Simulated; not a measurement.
# Timings for C4H7BF2O2: HF and r²SCAN

C4H7BF2O2 (SMILES [H][O+]=C1O[B-](F)(F)CC1C) has 16 atoms, and is taken here as neutral and with spin multiplicity 1. A run at the r²SCAN-D4/def2-SVP level (161 basis functions) finished in 0.96 s, on 4 threads of an AMD EPYC 9R45 (Zen 5). Every run below took under ten seconds.

Neighbour distances include: C–O 1.23 to 1.31 Å, B–F 1.35 Å, B–O 1.76 Å, C–C 1.50 to 1.54 Å. Single points, computed with an electronic-structure code. Each one ran with 4 threads of an AMD EPYC 9R45 (Zen 5).
- r²SCAN-D4 (def2-SVP, 161 functions; no search from other starts): 0.96 s; energy −531.12809 hartree
- HF (STO-3G, 52 functions): 0.16 s; energy −521.98959 hartree

No ratio is drawn from the two times, since the runs differ in settings.

The r²SCAN-D4/def2-SVP run was launched with `dft run input.yaml --threads 4 --pin off --max-ram 7830MiB --events-out events.jsonl --progress --plain --runs-dir runs`.

Each time is the wall time of a single run on a shared host, where other jobs can slow it. The program was a development build of December 2026, and later builds may differ in speed. Unless noted, its times include a search for a lower state from other starts. Results belong to these settings; their convergence is not shown here.
